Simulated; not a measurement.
# TiGa7O12: results and run times by method

The system is a periodic cell of composition TiGa7O12. A run at the HSE06 level (20 atoms, 4×4×2 k mesh) needed 5.0 min, on 8 threads of an Intel Xeon at 2.7 GHz. Every run below took under ten minutes.

Cell: 20 atoms, space group P1, edges of 5.031, 5.364 and 7.361 Å, angles of 95.1°, 90° and 89.9°, 9.89 Å³ per atom. Single points with bands on a path, run with an electronic-structure code. Settings: no spin polarisation. Each one ran with 8 threads of an Intel Xeon at 2.7 GHz.

| Method | Basis | k mesh | Gap (eV) | Pressure (GPa) | Largest force (eV/Å) | Wall time | Notes |
| --- | --- | --- | --- | --- | --- | --- | --- |
| PBEsol | PAW, 420 eV | 4×4×2 | none | 0.0 | 0.028 | 12 s | also forces and stress |
| r²SCAN | PAW, 500 eV | 8×8×6 | none | −1.2 | 0.352 | 2.5 min | also forces and stress |
| HSE06 | PAW, 420 eV | 4×4×2 | none | – | – | 5.0 min |  |

No ratio to PBEsol is drawn for r²SCAN or HSE06, since the runs differ in settings.

The HSE06 run was launched with `dft run input.yaml --threads 8 --pin off --max-ram 22528MiB --backend cpu --events-out ev --progress --plain --runs-dir out`.

Times are wall-clock times, each measured once on a shared host, where other jobs can slow it. The times of the program are those of a development build of December 2026. The results hold for the settings shown, and need not be converged.
